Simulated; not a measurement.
# Tl3Cl3: results and run times by method

Tl3Cl3 has 6 atoms, and is taken here with a charge of +1 and with spin multiplicity 2. A run at the CCSD(T)/def2-SVP level (132 basis functions) needed 2.0 min, on 4 threads of an Arm Neoverse V2, building on an earlier run. Every run below took under five minutes.

Neighbour distances: Tl–Cl 2.61 to 2.97 Å. Single points, computed with an electronic-structure code. Settings: unrestricted; no search from other starts; core potential; started from an earlier run. Each run used 4 threads of an Arm Neoverse V2.

| Method | Basis | Energy (hartree) | Correlation energy (hartree) | Wall time | Notes |
| --- | --- | --- | --- | --- | --- |
| PBE-D4 | def2-TZVP (261 functions) | −1897.76646 | – | 11 s | also forces |
| r²SCAN-D4 | def2-TZVP (261 functions) | −1898.35692 | – | 25 s |  |
| LC-ωPBE | def2-TZVP (261 functions) | −1897.85773 | – | 14 s |  |
| PBE0-D4 | def2-TZVP (261 functions) | −1897.75043 | – | 32 s |  |
| r²SCANh-D4 | def2-TZVP (261 functions) | −1898.27648 | – | 37 s |  |
| MP2 | def2-TZVP (261 functions) | −1894.73796 | −1.64276 | 17 s | 27 frozen orbitals |
| CCSD(T) | def2-SVP (132 functions) | −1893.30575 | −0.67299 | 2.0 min | 27 frozen orbitals |

No ratio to PBE-D4/def2-TZVP is drawn for the higher levels, since the runs differ in settings.

The CCSD(T)/def2-SVP run was launched with `dft run in.yaml --threads 4 --pin off --events-out ev --progress --plain --max-ram 4787MiB`.

Each time is the wall time of a single run on a shared host, where other jobs can slow it. The times of the program are those of a development build of December 2026. The results hold for the settings shown, and need not be converged.
